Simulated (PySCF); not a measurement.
Timings for C5H8S: KT3 and PBE0

C5H8S (SMILES C#CCSCC) has 14 atoms, and is taken here as neutral and with spin multiplicity 1. An NMR calculation at the PBE0/pcSseg-1 level (149 basis functions) took 21 s in PySCF, on 1 thread of an Arm Neoverse N1. Every run below took under a minute.

Neighbour distances: C–S 1.82 to 1.84 Å, C–C 1.20 to 1.52 Å, C–H 1.05 to 1.09 Å. NMR calculation, run with PySCF 2.14.0 (with in-house routines). Settings: pcSseg-1 (149 functions); density fitting. PBE0 took 21 s on 1 thread of an Arm Neoverse N1. Result: mean C shielding 140.9 ppm, mean H shielding 29.51 ppm, HOMO–LUMO gap 6.81 eV.

Neighbour distances: C–S 1.82 to 1.84 Å, C–C 1.20 to 1.52 Å, C–H 1.05 to 1.09 Å. NMR calculation with field gradients and fields on a grid, run with PySCF 2.14.0 (with in-house routines). Settings: pcSseg-1 (149 functions); density fitting; continuum solvent, methanol. KT3 took 19 s on 1 thread of an Intel Xeon Platinum 8488C (Sapphire Rapids). Result: mean C shielding 141.6 ppm, mean H shielding 29.30 ppm, HOMO–LUMO gap 4.77 eV.

Times are wall-clock times, each measured once on a host shared with other jobs, which makes it rough. The results hold for the settings shown, and need not be converged.
